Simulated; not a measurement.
# CH2PSi: results and run times by method

CH2PSi (SMILES [Si]=C[PH]) has 5 atoms, and is taken here as neutral and with spin multiplicity 2. A run at the r²SCAN-D4/def2-SVP level (60 basis functions) finished in 1.6 s, on 1 thread of an Intel Xeon 6975P-C (Granite Rapids). Every run below took under ten seconds.

Neighbour distances: C–P 1.74 Å, Si–C 1.81 Å, P–H 1.40 Å, C–H 1.08 Å. Single points, computed with an electronic-structure code. Settings: unrestricted. Each run used 1 thread of an Intel Xeon 6975P-C (Granite Rapids).

| Method | Basis | Energy (hartree) | Wall time | Notes |
| --- | --- | --- | --- | --- |
| r²SCAN-D4 | def2-SVP (60 functions) | −669.73703 | 1.6 s | no search from other starts |
| HF | STO-3G (25 functions) | −660.96867 | 0.28 s |  |

No cost ratio is given, since the runs differ in settings. ⟨S²⟩ of the unrestricted determinant reaches 1.24, against 0.75 for a pure spin state.

The r²SCAN-D4/def2-SVP run was launched with `dft run input.yaml --threads 1 --pin off --max-ram 2610MiB --events-out events.jsonl --progress --plain --runs-dir runs`.

Each time is the wall time of a single run on a shared host, where other jobs can slow it. The program was a development build of December 2026, and later builds may differ in speed. Unless noted, its times include a search for a lower state from other starts. Results belong to these settings; their convergence is not shown here.
